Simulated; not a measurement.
# Timings for C2HSe: PBE, CCSD(T) and more

C2HSe has 4 atoms, and is taken here with a charge of −1 and with spin multiplicity 1. A run at the CCSD(T)/def2-TZVPPD level (148 basis functions) took 13 s, on 2 threads of an Arm Neoverse V1. Every run below took under a minute.

Neighbour distances: C–Se 1.83 Å, C–C 1.24 Å, Se–H 1.48 Å. Single points, run with an electronic-structure code. Settings: def2-TZVPPD (148 functions). Each run used 2 threads of an Arm Neoverse V1.

| Method | Energy (hartree) | Correlation energy (hartree) | HOMO–LUMO gap (eV) | Wall time | Notes |
| --- | --- | --- | --- | --- | --- |
| PBE-D4 | −2477.85695 | – | – | 1.7 s |  |
| r²SCAN-D4 | −2478.25280 | – | – | 3.8 s |  |
| B3LYP-D4 | −2478.35674 | – | – | 2.7 s |  |
| PBE0-D4 | −2477.93090 | – | 3.93 | 2.2 s |  |
| ωB97M-V | −2478.15105 | – | – | 8.5 s |  |
| CCSD(T) | −2476.71155 | −0.62395 | – | 13 s | 11 frozen orbitals |

On like hardware and at like settings, r²SCAN-D4 took about 2.2 times as long as PBE-D4, ωB97M-V about 5.0 times and CCSD(T) about 7.7 times.

The CCSD(T) run was launched with `dft run in.yaml --threads 2 --pin off --events-out ev --progress --plain --max-ram 4352MiB`.

Times are wall-clock times, each measured once on a shared host, where other jobs can slow it. The program was a development build of December 2026, and later builds may differ in speed. Unless noted, its times include a search for a lower state from other starts. The results hold for the settings shown, and need not be converged.
